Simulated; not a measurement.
# Sc3Al at 2 levels of theory: results, times and hardware

The system is a crystal of composition Sc3Al. A relaxation of cell and atoms at the r²SCAN level (4 atoms, 4×4×4 k mesh) needed 17 s, on 1 thread of an Arm Neoverse V2. Every run below took under a minute.

Starting cell: 4 atoms, space group Fm-3m, edges of 5.099 Å, angles of 60°, 23.44 Å³ per atom. Relaxations of cell and atoms, run with an electronic-structure code. Settings: a 4×4×4 k mesh; no spin polarisation.

| Method | Basis | Relaxed volume (Å³/atom) | Gap (eV) | Wall time | Hardware |
| --- | --- | --- | --- | --- | --- |
| PBE | PAW, 420 eV | 21.80 | none | 1.8 s | 1 thread, AMD EPYC 9R45 (Zen 5) |
| r²SCAN | PAW, 500 eV | 21.73 | none | 17 s | 1 thread, Arm Neoverse V2 |

No cost ratio is given, since the runs differ in hardware and settings.

The r²SCAN run was launched with `dft run input.yaml --threads 1 --pin off --max-ram 3072MiB --backend cpu --events-out ev --progress --plain --runs-dir out`.

Each time is the wall time of a single run on a shared host, where other jobs can slow it. The times of the program are those of a development build of December 2026. Results belong to these settings; their convergence is not shown here.
